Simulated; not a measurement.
# YbPdGa2 at 2 levels of theory: results, times and hardware

The system is a periodic cell of composition YbPdGa2. A run at the r²SCAN level (32 atoms, 3×3×2 shifted k mesh) took 54 s, on 8 threads of an Arm Neoverse V1. Every run below took under a minute.

Cell: 32 atoms, space group Cmcm, edges of 7.952, 7.952 and 9.886 Å, angles of 90°, 90° and 113.5°, 17.91 Å³ per atom. Single point with forces and stress, computed with an electronic-structure code. Settings: plane waves to 420 eV with PAW; a 3×3×2 shifted k mesh; no spin polarisation. PBEsol took 3.7 s on 8 threads of an AMD EPYC 9R45 (Zen 5). Result: no gap, pressure 0.0 GPa, largest force 0.023 eV/Å.

Another cell: 32 atoms, space group Cmcm, edges of 8.008, 8.008 and 9.964 Å, angles of 90°, 90° and 113.4°, 18.33 Å³ per atom. Single point with forces, stress and fields on a grid, run with an electronic-structure code. Settings: plane waves to 500 eV with PAW; a 3×3×2 shifted k mesh; no spin polarisation. r²SCAN took 54 s on 8 threads of an Arm Neoverse V1. Result: no gap, pressure 0.0 GPa, largest force 0.027 eV/Å.

The r²SCAN run was launched with `dft run input.yaml --threads 8 --pin off --max-ram 14336MiB --backend cpu --events-out ev --progress --plain --runs-dir out`.

Each time is the wall time of a single run on a shared host, where other jobs can slow it. The program was a development build of December 2026, and later builds may differ in speed. Results belong to these settings; their convergence is not shown here.
